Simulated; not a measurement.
Timings for C4H8K: HF and r²SCAN

C4H8K has 13 atoms, and is taken here with a charge of +1 and with spin multiplicity 1. A run at the r²SCAN-D4/def2-SVP level (120 basis functions) finished in 3.3 s, on 2 threads of an Arm Neoverse V1.

Neighbour distances: K–C 3.01 to 3.39 Å, C–C 1.50 to 1.51 Å, K–H 2.32 to 2.49 Å, C–H 1.08 to 1.10 Å. Single points, run with an electronic-structure code. Hardware for each run: 2 threads of an Arm Neoverse V1.

Method     Basis                     Energy (hartree)  Wall time  Notes
r²SCAN-D4  def2-SVP (120 functions)  −756.63707        3.3 s      no search from other starts
HF         STO-3G (41 functions)     −747.25884        0.22 s

No cost ratio is given, since the runs differ in settings.

The r²SCAN-D4/def2-SVP run was launched with:
    dft run input.yaml --threads 2 --pin off --max-ram 4350MiB --events-out events.jsonl --progress --plain --runs-dir runs

Times are wall-clock times, each measured once on a shared host, where other jobs can slow it. The program was a development build of December 2026, and later builds may differ in speed. Unless noted, its times include a search for a lower state from other starts. The results hold for the settings shown, and need not be converged.
